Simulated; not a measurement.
# The cost of calculations on LaGa62O96

The system is a supercell of composition LaGa62O96 with a charge of −3 per cell. A run at the HSE06 level (159 atoms, 1×1×1 k mesh) needed 88 s, on one NVIDIA H100 GPU and 4 threads of an AMD EPYC 7R13 (Zen 3). Every run below took under five minutes.

Cell: 159 atoms, edges of 12.456, 12.333 and 11.754 Å, angles of 90°, 103.7° and 90°, 11.03 Å³ per atom. Single points with forces, computed with an electronic-structure code. Settings: no spin polarisation. Hardware for each run: one NVIDIA H100 GPU and 4 threads of an AMD EPYC 7R13 (Zen 3).
- PBE (plane waves to 420 eV with PAW (an earlier set); 1×1×1 shifted mesh): 16 s; gap 2.19 eV, largest force 0.026 eV/Å
- r²SCAN (plane waves to 500 eV with PAW (an earlier set); 1×1×1 mesh): 19 s; gap 2.00 eV, largest force 0.472 eV/Å
- HSE06 (plane waves to 420 eV with PAW (an earlier set); 1×1×1 mesh): 88 s; gap 3.09 eV, largest force 0.620 eV/Å

No ratio to PBE is drawn for r²SCAN or HSE06, since the runs differ in settings.

Each time is the wall time of a single run on a shared host, where other jobs can slow it. Other jobs may have used the GPU too. The program was a development build of December 2026, and later builds may differ in speed. Gaps lie between the cell's highest filled and lowest empty level on the k mesh. Results belong to these settings; their convergence is not shown here.
